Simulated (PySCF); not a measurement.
# How long does PBE0 take for C5H6F4OS?

C5H6F4OS (SMILES CC(F)OC(=S)CC(F)(F)F) has 17 atoms, and is taken here as neutral and with spin multiplicity 1. An NMR calculation at the PBE0/pcSseg-1 level (224 basis functions) needed 27 s in PySCF, on 2 threads of an Intel Xeon Platinum 8488C (Sapphire Rapids). Every run below took under five minutes.

Neighbour distances include: C–S 1.63 Å, C–F 1.33 to 1.36 Å, C–O 1.33 to 1.41 Å, C–C 1.50 to 1.52 Å. NMR calculations, run with PySCF 2.14.0 (with in-house routines). Settings: density fitting. Hardware for each run: 2 threads of an Intel Xeon Platinum 8488C (Sapphire Rapids).
- B97-2 (pcSseg-2, 487 functions): 96 s; mean C shielding 76.5 ppm, mean H shielding 28.24 ppm, HOMO–LUMO gap 4.73 eV
- PBE0 (pcSseg-1, 224 functions; also field gradients): 27 s; mean C shielding 79.2 ppm, mean H shielding 28.25 ppm, HOMO–LUMO gap 5.08 eV

No cost ratio is given, since the runs differ in settings.

Times are wall-clock times, each measured once on a host shared with other jobs, which makes it rough. Results belong to these settings; their convergence is not shown here.
